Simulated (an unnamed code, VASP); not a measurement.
# C65 at 4 levels of theory: results, times and hardware

The system is a supercell of composition C65 with a charge of +2 per cell. A run at the HSE06 level (65 atoms, 1×1×1 k mesh) finished in VASP, with 1 MPI rank on an Intel Xeon.

Cell: 65 atoms, edges of 7.108 Å, angles of 90°, 5.52 Å³ per atom. Single points with forces and populations, computed with the unnamed code. Settings: no spin polarisation. Hardware for each run: one NVIDIA H100 GPU and 2 threads of an AMD EPYC 7R13 (Zen 3).

| Method | Basis | k mesh | Gap (eV) | Largest force (eV/Å) | Wall time | Notes |
| --- | --- | --- | --- | --- | --- | --- |
| PBE | PAW, 420 eV | 1×1×1 shifted | 1.40 | 0.161 | 3.0 s | symmetry off; also analysis of states |
| PBEsol | PAW, 420 eV | 2×2×2 shifted | 1.24 | 0.496 | 2.5 s |  |
| r²SCAN | PAW, 500 eV | 1×1×1 shifted | 1.65 | 0.708 | 4.1 s | symmetry off; also analysis of states |

No ratio to PBE is drawn for r²SCAN, since the runs differ in settings.

The cell is the same as above. Single points with forces and stress, run with VASP 6.6.1. Settings: plane waves to 520 eV with PAW (C); a 1×1×1 k mesh; no spin polarisation.

| Method | Largest force (eV/Å) | Hardware | Notes |
| --- | --- | --- | --- |
| PBEsol | 2.017 | 1 MPI rank, AMD EPYC (Zen 5) |  |
| HSE06 | 1.339 | 1 MPI rank, Intel Xeon | PRECFOCK = Fast |

The forces show that the atoms are well away from equilibrium. HSE06 includes a first step with PBE.

Each step of the HSE06 run was launched with `mpirun -np 1 vasp_gam > vasp.out`.

Times are wall-clock times, each measured once on a host shared with other jobs, which makes it rough. Other jobs may have used the GPU too. The unnamed code was a development build of December 2026, and later builds may differ in speed. Gaps lie between the cell's highest filled and lowest empty level on the k mesh. The 1×1×1 mesh is coarse, and a denser one would cost more. Results belong to these settings; their convergence is not shown here.
